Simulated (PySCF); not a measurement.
# The cost of calculations on C8H8ClO2

C8H8ClO2 (SMILES CC([O-])(O)c1ccc(Cl)cc1) has 19 atoms, and is taken here with a charge of −1 and with spin multiplicity 1. An NMR calculation at the PBE0/pcSseg-1 level (234 basis functions) needed 50 s in PySCF, on 1 thread of an Intel Xeon Platinum 8488C (Sapphire Rapids). Every run below took under a minute.

Neighbour distances include: C–Cl 1.76 Å, C–O 1.30 to 1.49 Å, C–C 1.39 to 1.56 Å, O–H 0.97 Å. NMR calculation, computed with PySCF 2.14.0 (with in-house routines). Settings: pcSseg-1 (234 functions); density fitting. PBE0 took 50 s on 1 thread of an Intel Xeon Platinum 8488C (Sapphire Rapids). Result: mean C shielding 62.9 ppm, mean H shielding 27.15 ppm, HOMO–LUMO gap 4.09 eV.

The geometry is the same as above. Single point, computed with PySCF 2.14.0 (with in-house routines). Settings: ma-def2-SVP (242 functions); density fitting. ωB97X-D3(BJ) took 27 s on 1 thread of an Intel Xeon Platinum 8488C (Sapphire Rapids). Result: energy −920.08481 hartree, HOMO–LUMO gap 8.08 eV.

Each time is the wall time of a single run on a shared host, where other jobs can slow it. The results hold for the settings shown, and need not be converged.
